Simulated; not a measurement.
# How long does CCSD(T) take for LiHF?

LiHF (SMILES F.[Li+]) has 3 atoms, and is taken here with a charge of +1 and with spin multiplicity 1. A run at the CCSD(T)/def2-TZVPPD level (79 basis functions) finished in 0.60 s, on 2 threads of an Intel Xeon 6975P-C (Granite Rapids). Every run below took under ten seconds.

Neighbour distances: F–H 0.93 Å. No bond of normal length joins Li and HF, which come within 3.58 Å. Single points, run with an electronic-structure code. Settings: def2-TZVPPD (79 functions). Each run used 2 threads of an Intel Xeon 6975P-C (Granite Rapids).

| Method | Energy (hartree) | Correlation energy (hartree) | HOMO–LUMO gap (eV) | Wall time | Notes |
| --- | --- | --- | --- | --- | --- |
| PBE-D4 | −107.66560 | – | – | 0.30 s |  |
| r²SCAN-D4 | −107.74233 | – | – | 0.45 s |  |
| B3LYP-D4 | −107.79408 | – | – | 0.35 s |  |
| PBE0-D4 | −107.67108 | – | 9.52 | 0.35 s |  |
| ωB97M-V | −107.75139 | – | – | 0.80 s |  |
| CCSD(T) | −107.63059 | −0.31578 | – | 0.60 s | 1 frozen orbital |

No ratio to PBE-D4 is drawn for the higher levels, because of a very short run.

The CCSD(T) run was launched with `dft run in.yaml --threads 2 --pin off --events-out ev --progress --plain --max-ram 5222MiB`.

Each time is the wall time of a single run on a shared host, where other jobs can slow it. The program was a development build of December 2026, and later builds may differ in speed. Unless noted, its times include a search for a lower state from other starts. The results hold for the settings shown, and need not be converged.
